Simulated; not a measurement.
# What PBE and CCSD(T) cost for CH9AlBNSi

CH9AlBNSi (SMILES [BH2][AlH][N](C)[SiH3]) has 14 atoms, and is taken here as neutral and with spin multiplicity 1. A run at the CCSD(T)/def2-TZVPP level (303 basis functions) took 15 min, on 4 threads of an Arm Neoverse V2.

Neighbour distances include: Si–N 1.73 Å, Al–N 1.79 Å, Al–B 2.13 Å, C–N 1.46 Å. Single points, computed with an electronic-structure code. Hardware for each run: 4 threads of an Arm Neoverse V2.

| Method | Basis | Energy (hartree) | Correlation energy (hartree) | HOMO–LUMO gap (eV) | Dipole (D) | Wall time | Notes |
| --- | --- | --- | --- | --- | --- | --- | --- |
| PBE-D4 | def2-TZVPP (303 functions) | −654.62668 | – | 2.45 | 1.17 | 3.4 s | also forces |
| r²SCAN-D4 | def2-TZVPP (303 functions) | −654.95927 | – | 3.05 | 1.20 | 6.5 s | also forces |
| B3LYP-D4 | def2-TZVPP (303 functions) | −655.17015 | – | 4.32 | 1.14 | 6.5 s | also forces |
| PBE0-D4 | def2-TZVPP (303 functions) | −654.70350 | – | 4.71 | – | 4.1 s |  |
| ωB97X-V | def2-TZVPP (303 functions) | −654.97509 | – | 9.31 | – | 9.0 s |  |
| B2PLYP | def2-TZVPP (303 functions) | −654.74018 | – | – | – | 7.0 s | 13 frozen orbitals |
| MP2 | def2-QZVPP (581 functions) | −653.91602 | −0.73794 | – | – | 32 s | 13 frozen orbitals |
| CCSD(T) | def2-TZVPP (303 functions) | −653.94077 | −0.78527 | – | – | 15 min | 13 frozen orbitals |

With matching settings and hardware, r²SCAN-D4/def2-TZVPP took about 1.9 times as long as PBE-D4/def2-TZVPP, and B3LYP-D4/def2-TZVPP about 1.9 times. No ratio to PBE-D4/def2-TZVPP is drawn for the other higher levels, since the runs differ in settings.

The CCSD(T)/def2-TZVPP run was launched with `dft run in.yaml --threads 4 --pin off --events-out ev --progress --plain --max-ram 10444MiB`.

Each time is the wall time of a single run on a host shared with other jobs, which makes it rough. The program was a development build of December 2026, and later builds may differ in speed. Unless noted, its times include a search for a lower state from other starts. Results belong to these settings; their convergence is not shown here.
